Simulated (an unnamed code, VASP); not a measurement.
# What HSE06 cost for Ga3Al7As10

The system is an interface cell of composition Ga3Al7As10. A run at the HSE06+SOC level (20 atoms, 4×4×1 k mesh) took 93 s in the unnamed code, on one NVIDIA GB300 GPU and 8 threads of an Arm Neoverse V2.

Cell: 20 atoms, edges of 4.012, 4.012 and 28.301 Å, angles of 90°. Single point with forces, populations and analysis of states, run with the unnamed code. Settings: plane waves to 420 eV with PAW; a 4×4×1 k mesh; noncollinear spin. HSE06+SOC took 93 s on one NVIDIA GB300 GPU and 8 threads of an Arm Neoverse V2. Result: gap 1.82 eV, largest force 0.067 eV/Å.

The cell is the same as above. Single point with forces and stress, run with VASP 6.6.1. Settings: plane waves to 400 eV with PAW (Al, As, Ga_d); a 6×6×1 k mesh; no spin polarisation; PBEsol. Result: gap 1.18 eV, largest force 0.009 eV/Å.

The HSE06+SOC run was launched with `dft run in.yaml --threads 8 --pin off --max-ram 118750MiB --runs-dir r --events-out ev --progress --plain --backend cuda --devices 0,`.

Each time is the wall time of a single run on a shared host, where other jobs can slow it. Other jobs may have used the GPU too. The unnamed code was a development build of December 2026, and later builds may differ in speed. With spin, its times can include a search for a lower state. Gaps lie between the cell's highest filled and lowest empty level on the k mesh. The results hold for the settings shown, and need not be converged.
